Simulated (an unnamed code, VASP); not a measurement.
The cost of calculations on LuAl3Sb4

The system is a crystal of composition LuAl3Sb4. A relaxation of cell and atoms at the r²SCAN+rVV10 level (8 atoms, 4×4×4 k mesh) finished in 49 min in VASP, with 1 MPI rank on an Intel Xeon.

Starting cell: 8 atoms, space group Pm-3m, edges of 5.822 Å, angles of 90°, 24.67 Å³ per atom. Relaxation of cell and atoms, run with VASP 6.6.1. Settings: plane waves to 660 eV with PAW (Al, Lu, Sb); a 4×4×4 k mesh; no spin polarisation. r²SCAN+rVV10 took 49 min with 1 MPI rank on an Intel Xeon. Result: relaxed volume 25.15 Å³/atom, no gap.

The time of r²SCAN+rVV10 includes a first relaxation with PBE, which took 17 min.

Starting cell: 8 atoms, space group Pm-3m, edges of 5.784 Å, angles of 90°, 24.19 Å³ per atom. Relaxation of cell and atoms, run with the unnamed code. Settings: plane waves to 420 eV with PAW; a 4×4×4 k mesh; no spin polarisation; PBEsol. Result: relaxed volume 24.67 Å³/atom, no gap.

Each step of the r²SCAN+rVV10 run was launched with:
    mpirun -np 1 vasp_std > vasp.out

Times are wall-clock times, each measured once on a shared host, where other jobs can slow it. The unnamed code was a development build of December 2026. The results hold for the settings shown, and need not be converged.
